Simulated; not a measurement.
# The cost of calculations on K2S

The system is a crystal of composition K2S. A run at the PBE0 level (6 atoms, 4×4×2 k mesh) needed 23 s, on 4 threads of an Arm Neoverse V1. Every run below took under a minute.

Cell: 6 atoms, space group P6_3/mmc, edges of 5.079, 5.079 and 6.530 Å, angles of 90°, 90° and 120°, 24.31 Å³ per atom. Single points with forces, stress, populations and fields on a grid, run with an electronic-structure code. Settings: plane waves to 420 eV with PAW; a 4×4×2 k mesh; no spin polarisation. Each one ran with 4 threads of an Arm Neoverse V1.

| Method | Gap (eV) | Pressure (GPa) | Wall time | Notes |
| --- | --- | --- | --- | --- |
| PBE | 2.80 | 5.5 | 1.4 s |  |
| PBE0 | 4.53 | 5.0 | 23 s | also DOS |

No ratio is drawn from the two times, since the runs differ in settings. The gap is 1.73 eV wider with PBE0 than with PBE.

Starting cell: 6 atoms, space group P6_3/mmc, edges of 5.307, 5.307 and 7.117 Å, angles of 90°, 90° and 120°, 28.92 Å³ per atom. Relaxation at fixed volume, run with an electronic-structure code. Settings: plane waves to 500 eV with PAW; a 6×6×4 k mesh; no spin polarisation. r²SCAN took 26 s on 4 threads of an Arm Neoverse V1. Result: gap 2.73 eV.

The PBE0 run was launched with `dft run input.yaml --threads 4 --pin off --max-ram 8192MiB --backend cpu --events-out ev --progress --plain --runs-dir out`.

Each time is the wall time of a single run on a host shared with other jobs, which makes it rough. The times of the program are those of a development build of December 2026. Gaps are read on the k mesh, which can miss the band edges. The results hold for the settings shown, and need not be converged.
